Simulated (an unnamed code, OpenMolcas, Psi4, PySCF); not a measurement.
Timings for AsH3: PBE, CCSD(T) and more

AsH3 (SMILES [AsH3]) has 4 atoms, and is taken here as neutral and with spin multiplicity 3, which need not be its ground state. A run at the CCSD(T)/def2-QZVP level (165 basis functions) took 3.1 min in the unnamed code, on 1 thread of an Arm Neoverse V1.

Neighbour distances: As–H 1.52 Å. Single points, run with the unnamed code. Settings: unrestricted.

Method    Basis                      Energy (hartree)  Correlation energy (hartree)  Wall time  Hardware                                               Notes
BLYP      cc-pVTZ (85 functions)     −2237.52542       –                             88 s       1 thread, Intel Xeon Platinum 8175M (Skylake)
PBE       cc-pVTZ (85 functions)     −2237.14242       –                             40 s       1 thread, Intel Xeon Platinum 8175M (Skylake)
r²SCAN    cc-pVTZ (85 functions)     −2237.47594       –                             71 s       1 thread, Intel Xeon Platinum 8175M (Skylake)
HF        cc-pVTZ (85 functions)     −2235.77318       –                             25 s       1 thread, Intel Xeon Platinum 8175M (Skylake)
B3LYP     cc-pVTZ (85 functions)     −2237.53222       –                             1.7 min    1 thread, Intel Xeon Platinum 8175M (Skylake)
HSE06     cc-pVTZ (85 functions)     −2237.21265       –                             42 s       1 thread, Intel Xeon Platinum 8175M (Skylake)
PBE0      cc-pVTZ (85 functions)     −2237.21110       –                             70 s       1 thread, Intel Xeon Platinum 8175M (Skylake)
B2PLYP    cc-pVTZ (85 functions)     −2237.08695       –                             64 s       1 thread, Intel Xeon Platinum 8175M (Skylake)          9 frozen orbitals
MP2       cc-pVTZ (85 functions)     −2235.98152       −0.20834                      22 s       1 thread, Intel Xeon Platinum 8175M (Skylake)          9 frozen orbitals
RPA@PBE   cc-pVTZ (85 functions)     −2236.14654       −0.39976                      51 s       1 thread, Intel Xeon Platinum 8175M (Skylake)          9 frozen orbitals
CCSD(T)   cc-pVTZ (85 functions)     −2236.01480       −0.24162                      72 s       1 thread, Intel Xeon Platinum 8175M (Skylake)          9 frozen orbitals
CCSD(T)   def2-QZVP (165 functions)  −2236.13026       −0.35163                      3.1 min    1 thread, Arm Neoverse V1                              9 frozen orbitals
CCSDT     STO-3G (21 functions)      −2210.73918       −0.05120                      0.84 s     1 thread, Intel Xeon Platinum 8488C (Sapphire Rapids)  9 frozen orbitals
CCSDT(Q)  STO-3G (21 functions)      −2210.73919       −0.05122                      1.0 s      1 thread, Intel Xeon Platinum 8488C (Sapphire Rapids)  9 frozen orbitals
CCSDTQ    STO-3G (21 functions)      −2210.73919       −0.05122                      80 s       1 thread, Intel Xeon Platinum 8488C (Sapphire Rapids)  9 frozen orbitals
full CI   STO-3G (21 functions)      −2210.73919       –                             1.9 s      1 thread, Intel Xeon Platinum 8488C (Sapphire Rapids)  9 frozen orbitals

No ratio to PBE/cc-pVTZ is drawn for the higher levels, because of different hardware or settings or searches for a lower state. MP2/cc-pVTZ gives 86 % of the correlation energy of CCSD(T)/cc-pVTZ.

The geometry is the same as above. Single points, run with Psi4 1.11. Settings: cc-pVTZ (85 functions); unrestricted.

Method      Energy (hartree)  Correlation energy (hartree)  Dipole (D)  Hardware                                             Notes
PBE         −2237.14243       –                             0.11        1 thread, AMD EPYC 7571                              also forces
r²SCAN      −2237.47592       –                             0.14        1 thread, Intel Xeon Platinum 8259CL (Cascade Lake)
HF          −2235.77267       –                             0.25        1 thread, Intel Xeon Platinum 8259CL (Cascade Lake)
B3LYP       −2237.53222       –                             0.16        1 thread, Intel Xeon Platinum 8259CL (Cascade Lake)  also forces
DSD-PBEP86  −2236.62635       –                             –           1 thread, Intel Xeon 6975P-C (Granite Rapids)        9 frozen orbitals; density fitting for correlation
MP2         −2235.98106       −0.20839                      –           1 thread, Intel Xeon Platinum 8259CL (Cascade Lake)  9 frozen orbitals
MP3         −2235.99828       −0.22561                      –           1 thread, Intel Xeon 6975P-C (Granite Rapids)        9 frozen orbitals
CCSD        −2236.00633       −0.23366                      –           1 thread, Intel Xeon Platinum 8259CL (Cascade Lake)  9 frozen orbitals

MP2 gives 89 % of the correlation energy of CCSD.

The geometry is the same as above. Single points, run with PySCF 2.14.0. Settings: unrestricted. Hardware for each run: 1 thread of an Arm Neoverse V2.

Method   Basis                   Energy (hartree)  Correlation energy (hartree)  Dipole (D)  Notes
PBE      cc-pVTZ (85 functions)  −2237.14242       –                             0.11
r²SCAN   cc-pVTZ (85 functions)  −2237.47595       –                             0.14
B3LYP    cc-pVTZ (85 functions)  −2237.53222       –                             0.16
B2PLYP   cc-pVTZ (85 functions)  −2237.08683       –                             –           9 frozen orbitals
MP2      STO-3G (21 functions)   −2210.71637       −0.02840                      –           9 frozen orbitals
CISD     STO-3G (21 functions)   −2210.73579       −0.04782                      –           9 frozen orbitals
CCSD(T)  cc-pVTZ (85 functions)  −2236.01485       −0.24218                      –           9 frozen orbitals

The geometry is the same as above. Single points, run with OpenMolcas 26.06. Settings: cc-pVTZ (85 functions); unrestricted. Each one ran with 1 thread of an AMD EPYC 7R13 (Zen 3).

Method  Energy (hartree)  Dipole (D)
PBE     −2237.14241       0.11
r²SCAN  −2237.47598       0.14
HF      −2235.77267       0.25
B3LYP   −2237.53221       0.16

With matching settings and hardware, B3LYP took about as long as PBE. No ratio to PBE is drawn for r²SCAN, because of possibly different loads on the hosts.

The CCSD(T)/def2-QZVP run was launched with:
    dft run in.yaml --threads 1 --pin off --max-ram 3480MiB --events-out events.jsonl --progress --plain --runs-dir runs

Each time is the wall time of a single run on a host shared with other jobs, which makes it rough. The unnamed code was a development build of December 2026, and later builds may differ in speed. Unless noted, its times include a search for a lower state from other starts. Results belong to these settings; their convergence is not shown here.
